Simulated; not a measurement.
CH5AlSSi at 11 levels of theory: results, times and hardware

CH5AlSSi has 9 atoms, and is taken here as neutral and with spin multiplicity 1. A run at the CCSD(T)/def2-TZVPP level (227 basis functions) needed 27 s, on 2 threads of an Intel Xeon 6975P-C (Granite Rapids). Every run below took under a minute.

Neighbour distances include: Si–S 2.13 Å, Al–S 2.43 Å, C–S 1.97 Å, Si–C 1.82 Å. Single points, run with an electronic-structure code. Hardware for each run: 2 threads of an Intel Xeon 6975P-C (Granite Rapids).

Method     Basis                       Energy (hartree)  Correlation energy (hartree)  HOMO–LUMO gap (eV)  Dipole (D)  Wall time  Notes
LDA        def2-TZVPP (227 functions)  −967.29094        –                             4.54                –           1.1 s
BLYP-D4    def2-TZVPP (227 functions)  −971.25291        –                             4.57                –           1.8 s
B97M-V     def2-TZVPP (227 functions)  −971.04438        –                             5.17                –           6.5 s
r²SCAN-D4  def2-TZVPP (227 functions)  −971.16402        –                             5.17                2.59        3.9 s      also forces
BHLYP-D4   def2-TZVPP (227 functions)  −971.24708        –                             8.45                –           2.7 s
HSE06-D4   def2-TZVPP (227 functions)  −970.82402        –                             5.84                –           2.8 s
PBE0-D4    def2-TZVPP (227 functions)  −970.84708        –                             6.60                –           2.6 s
PBE-QIDH   def2-TZVPP (227 functions)  −970.57488        –                             –                   –           4.4 s      16 frozen orbitals
MP2        def2-QZVPP (417 functions)  −969.81296        −0.58927                      –                   –           17 s       16 frozen orbitals
RPA@PBE    def2-TZVPP (227 functions)  −970.11430        −0.97524                      –                   –           3.5 s      16 frozen orbitals
CCSD(T)    def2-TZVPP (227 functions)  −969.81823        −0.62344                      –                   –           27 s       16 frozen orbitals

At the same numerical settings on the same kind of machine, PBE-QIDH/def2-TZVPP took about 3.8 times as long as LDA/def2-TZVPP, RPA@PBE/def2-TZVPP about 3.1 times and CCSD(T)/def2-TZVPP about 23 times. No ratio to LDA/def2-TZVPP is drawn for r²SCAN-D4/def2-TZVPP or MP2/def2-QZVPP, since the runs differ in settings.

The CCSD(T)/def2-TZVPP run was launched with:
    dft run in.yaml --threads 2 --pin off --events-out ev --progress --plain --max-ram 4352MiB

Times are wall-clock times, each measured once on a shared host, where other jobs can slow it. The times of the program are those of a development build of December 2026. Unless noted, its times include a search for a lower state from other starts. The results hold for the settings shown, and need not be converged.
